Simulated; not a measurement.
# Sn3F4: results and run times by method

Sn3F4 has 7 atoms, and is taken here with a charge of +1 and with spin multiplicity 2. A run at the CCSD(T)/def2-SVP level (134 basis functions) took 4.2 min, on 4 threads of an Arm Neoverse V1, building on an earlier run. Every run below took under five minutes.

Neighbour distances: Sn–F 2.06 to 2.23 Å. Single points, computed with an electronic-structure code. Settings: unrestricted; no search from other starts; core potential; started from an earlier run. Hardware for each run: 4 threads of an Arm Neoverse V1.

| Method | Basis | Energy (hartree) | Correlation energy (hartree) | Wall time | Notes |
| --- | --- | --- | --- | --- | --- |
| PBE-D4 | def2-TZVP (274 functions) | −1042.12762 | – | 8.5 s | also forces |
| r²SCAN-D4 | def2-TZVP (274 functions) | −1042.57476 | – | 16 s |  |
| HSE06-D4 | def2-TZVP (274 functions) | −1042.10714 | – | 19 s |  |
| PBE0-D4 | def2-TZVP (274 functions) | −1042.12776 | – | 22 s |  |
| ωB97M-V | def2-TZVP (274 functions) | −1042.26811 | – | 58 s |  |
| B2PLYP | def2-TZVP (274 functions) | −1041.66751 | – | 26 s | 16 frozen orbitals |
| MP2 | def2-TZVP (274 functions) | −1039.93081 | −1.88669 | 22 s | 16 frozen orbitals |
| CCSD(T) | def2-SVP (134 functions) | −1038.56954 | −1.03926 | 4.2 min | 16 frozen orbitals |

No ratio to PBE-D4/def2-TZVP is drawn for the higher levels, since the runs differ in settings.

The CCSD(T)/def2-SVP run was launched with `dft run in.yaml --threads 4 --pin off --events-out ev --progress --plain --max-ram 8704MiB`.

Each time is the wall time of a single run on a host shared with other jobs, which makes it rough. The times of the program are those of a development build of December 2026. The results hold for the settings shown, and need not be converged.
